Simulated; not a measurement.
# The cost of calculations on C2H5CdCl

C2H5CdCl (SMILES C[CH2][Cd][Cl]) has 9 atoms, and is taken here as neutral and with spin multiplicity 1. A run at the CCSD(T)/def2-TZVPP level (230 basis functions) finished in 3.9 min, on 4 threads of an Arm Neoverse V1.

Neighbour distances: Cd–Cl 2.30 Å, Cd–C 2.11 Å, C–C 1.52 Å, C–H 1.09 to 1.10 Å. Single points, run with an electronic-structure code. Settings: core potential. Each one ran with 4 threads of an Arm Neoverse V1.

| Method | Basis | Energy (hartree) | Correlation energy (hartree) | HOMO–LUMO gap (eV) | Dipole (D) | Wall time | Notes |
| --- | --- | --- | --- | --- | --- | --- | --- |
| LDA | def2-TZVPP (230 functions) | −704.73536 | – | 5.00 | – | 1.5 s |  |
| BLYP-D4 | def2-TZVPP (230 functions) | −707.19608 | – | 4.92 | – | 2.1 s |  |
| B97M-V | def2-TZVPP (230 functions) | −707.15205 | – | 5.23 | – | 11 s |  |
| r²SCAN-D4 | def2-TZVPP (230 functions) | −707.25372 | – | 5.48 | 3.58 | 5.5 s | also forces |
| HSE06-D4 | def2-TZVPP (230 functions) | −707.00877 | – | 6.12 | – | 3.8 s |  |
| PBE0-D4 | def2-TZVPP (230 functions) | −707.02290 | – | 6.87 | – | 3.0 s |  |
| r²SCANh-D4 | def2-TZVPP (230 functions) | −707.23443 | – | 6.16 | – | 6.0 s |  |
| PBE-QIDH | def2-TZVPP (230 functions) | −706.87934 | – | – | – | 5.5 s | 7 frozen orbitals |
| MP2 | def2-QZVPP (422 functions) | −706.50459 | −1.39081 | – | – | 17 s | 7 frozen orbitals |
| RPA@PBE | def2-TZVPP (230 functions) | −706.90439 | −1.86301 | – | – | 5.5 s | 7 frozen orbitals |
| CCSD(T) | def2-TZVPP (230 functions) | −706.40702 | −1.31300 | – | – | 3.9 min | 7 frozen orbitals |

With matching settings and hardware, PBE-QIDH/def2-TZVPP took about 3.6 times as long as LDA/def2-TZVPP, RPA@PBE/def2-TZVPP about 3.7 times and CCSD(T)/def2-TZVPP about 160 times. No ratio to LDA/def2-TZVPP is drawn for r²SCAN-D4/def2-TZVPP or MP2/def2-QZVPP, since the runs differ in settings.

The CCSD(T)/def2-TZVPP run was launched with `dft run in.yaml --threads 4 --pin off --events-out ev --progress --plain --max-ram 10444MiB`.

Times are wall-clock times, each measured once on a shared host, where other jobs can slow it. The program was a development build of December 2026, and later builds may differ in speed. Unless noted, its times include a search for a lower state from other starts. The results hold for the settings shown, and need not be converged.
